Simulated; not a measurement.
Timings for NH4O: PBE, MP2 and more

NH4O has 6 atoms, and is taken here as neutral and with spin multiplicity 2. A run at the MP2/def2-QZVPP level (234 basis functions) finished in 12 s, on 2 threads of an Arm Neoverse V2. Every run below took under a minute.

Neighbour distances: O–H 0.97 to 1.14 Å, N–H 1.01 Å. No bond of normal length joins NH2 and H2O, which come within 1.39 Å. The geometry need not be a minimum. Single points, run with an electronic-structure code. Settings: cc-pVDZ (48 functions).

Method          Energy (hartree)  Correlation energy (hartree)  Dipole (D)  Wall time  Hardware                                            Notes
PBE             −132.14003        –                             –           1.0 s      1 thread, AMD EPYC 7R13 (Zen 3)                     unrestricted
r²SCAN          −132.22413        –                             2.69        1.9 s      1 thread, AMD EPYC 7R13 (Zen 3)                     unrestricted; also forces
HF              −131.55725        –                             –           0.37 s     1 thread, AMD EPYC 7R13 (Zen 3)                     unrestricted
B3LYP           −132.29125        –                             –           1.2 s      1 thread, AMD EPYC 7R13 (Zen 3)                     unrestricted
CAM-B3LYP       −132.23084        –                             –           1.3 s      1 thread, AMD EPYC 7R13 (Zen 3)                     unrestricted
PBE0            −132.14203        –                             2.85        1.3 s      1 thread, AMD EPYC 7R13 (Zen 3)                     unrestricted; also forces
B2PLYP          −132.15930        –                             –           1.1 s      1 thread, AMD EPYC 7R13 (Zen 3)                     2 frozen orbitals; unrestricted
RPA@PBE         −132.12766        −0.60703                      –           2.1 s      1 thread, AMD EPYC 7R13 (Zen 3)                     2 frozen orbitals; unrestricted
SC-NEVPT2(3,3)  −131.91854        –                             –           0.73 s     1 thread, AMD EPYC 7R13 (Zen 3)                     frozen core; restricted open-shell
CCSD(T)         −131.95363        −0.39638                      –           8.0 s      1 thread, AMD EPYC 7R13 (Zen 3)                     2 frozen orbitals; unrestricted; also forces
CCSDT(Q)        −131.95531        −0.39806                      –           5.0 s      1 × NVIDIA H100 + 2 threads, AMD EPYC 7R13 (Zen 3)  2 frozen orbitals; unrestricted

No ratio to PBE is drawn for the higher levels, because of different hardware or settings or searches for a lower state. CCSDT(Q) lies 1.68 millihartree below CCSD(T).

Another geometry was used too. Neighbour distances: O–H 0.97 Å, N–H 1.01 Å. No bond of normal length joins NH3 and HO, which come within 2.18 Å. Single points, run with an electronic-structure code. Settings: unrestricted. Each one ran with 2 threads of an Arm Neoverse V2.

Method  Basis                       Energy (hartree)  Correlation energy (hartree)  Wall time  Notes
PBE-D4  def2-TZVPP (118 functions)  −132.21373        –                             1.5 s
MP2     def2-QZVPP (234 functions)  −132.11820        −0.47583                      12 s       2 frozen orbitals

No ratio is drawn from the two times, since the runs differ in settings.

The MP2/def2-QZVPP run was launched with:
    dft run in.yaml --threads 2 --pin off --events-out ev --progress --plain --max-ram 4352MiB

Each time is the wall time of a single run on a shared host, where other jobs can slow it. Other jobs may have used the GPU too. The times of the program are those of a development build of December 2026. Unless noted, its times include a search for a lower state from other starts. Results belong to these settings; their convergence is not shown here.
